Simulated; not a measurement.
# C10H17BO2: results and run times by method

C10H17BO2 (SMILES OB(O)C12CC3CC(CC(C3)C1)C2) has 30 atoms, and is taken here as neutral and with spin multiplicity 1. A run at the RPA@PBE/def2-SVP level (267 basis functions) needed 28 s, on 4 threads of an Intel Xeon at 2.5 GHz, building on an earlier run. Every run below took under a minute.

Neighbour distances include: B–O 1.38 Å, C–C 1.54 to 1.56 Å, B–C 1.59 Å, O–H 0.97 Å. Single points, computed with an electronic-structure code. Settings: no search from other starts. Each one ran with 4 threads of an Intel Xeon at 2.5 GHz.

| Method | Basis | Energy (hartree) | Correlation energy (hartree) | HOMO–LUMO gap (eV) | Dipole (D) | Wall time | Notes |
| --- | --- | --- | --- | --- | --- | --- | --- |
| PBE-D4 | def2-SVP (267 functions) | −565.63509 | – | 5.83 | – | 10 s | started from an earlier run |
| r²SCAN-D4 | def2-TZVP (505 functions) | −566.63236 | – | 6.26 | – | 38 s | started from an earlier run |
| HF | 6-31G (151 functions) | −562.88618 | – | 14.87 | – | 6.5 s |  |
| B3LYP | cc-pVDZ (267 functions) | −566.75989 | – | – | 2.83 | 25 s | also forces |
| PBE0-D4 | def2-SVP (267 functions) | −565.71445 | – | 8.08 | – | 17 s | started from an earlier run |
| MP2 | def2-SVP (267 functions) | −564.57100 | −1.85555 | – | – | 21 s | 13 frozen orbitals; started from an earlier run |
| RPA@PBE | def2-SVP (267 functions) | −565.56905 | −2.95167 | – | – | 28 s | 13 frozen orbitals; started from an earlier run |

No ratio to PBE-D4/def2-SVP is drawn for the higher levels, because of different settings or a start from an earlier run.

The RPA@PBE/def2-SVP run was launched with `dft run in.yaml --threads 4 --pin off --events-out ev --progress --plain --max-ram 6963MiB`.

Each time is the wall time of a single run on a shared host, where other jobs can slow it. The program was a development build of December 2026, and later builds may differ in speed. Results belong to these settings; their convergence is not shown here.
